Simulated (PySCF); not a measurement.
# C5H8: results and run times by method

C5H8 (SMILES CCC1C=C1) has 13 atoms, and is taken here as neutral and with spin multiplicity 1. An NMR calculation at the HSE06/IGLO-II level (158 basis functions) took 22 s in PySCF, on 1 thread of an Intel Xeon Platinum 8488C (Sapphire Rapids). Every run below took under a minute.

Neighbour distances: C–C 1.30 to 1.53 Å, C–H 1.06 to 1.09 Å. NMR calculations, run with PySCF 2.14.0 (with in-house routines). Settings: density fitting. Hardware for each run: 1 thread of an Intel Xeon Platinum 8488C (Sapphire Rapids).

| Method | Basis | Mean C shielding (ppm) | Mean H shielding (ppm) | HOMO–LUMO gap (eV) | Wall time | Notes |
| --- | --- | --- | --- | --- | --- | --- |
| HSE06 | IGLO-II (158 functions) | 122.7 | 29.31 | 6.40 | 22 s | also field gradients |
| PBE0 | 6-311G** (138 functions) | 125.0 | 29.25 | 7.31 | 6.4 s |  |

No cost ratio is given, since the runs differ in settings.

Times are wall-clock times, each measured once on a host shared with other jobs, which makes it rough. Results belong to these settings; their convergence is not shown here.
